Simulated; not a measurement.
# How long does MP2 take for Hf6?

Hf6 has 6 atoms, and is taken here as neutral and with spin multiplicity 3, which need not be its ground state. A run at the MP2/def2-TZVP level (240 basis functions) finished in 49 s, on 4 threads of an Arm Neoverse V1, building on an earlier run.

Neighbour distances: Hf–Hf 2.82 to 3.05 Å. Single points, computed with an electronic-structure code. Settings: def2-TZVP (240 functions); unrestricted; no search from other starts; core potential; started from an earlier run. Each one ran with 4 threads of an Arm Neoverse V1.
- PBE-D4: 20 s; energy −288.03149 hartree
- revPBE-D4: 29 s; energy −288.19809 hartree
- r²SCAN-D4: 2.2 min; energy −287.94650 hartree
- PBE0-D4: 2.6 min; energy −287.74171 hartree
- r²SCAN0-D4: 3.2 min; energy −287.64322 hartree
- MP2 (no frozen orbitals): 49 s; energy −286.19958 hartree, correlation energy −1.81685 hartree

No ratio to PBE-D4 is drawn for the higher levels, because of a start from an earlier run. ⟨S²⟩ of the unrestricted determinant reaches 6.69, against 2.00 for a pure spin state.

The MP2 run was launched with `dft run in.yaml --threads 4 --pin off --events-out ev --progress --plain --max-ram 4787MiB`.

Times are wall-clock times, each measured once on a host shared with other jobs, which makes it rough. The times of the program are those of a development build of December 2026. The results hold for the settings shown, and need not be converged.
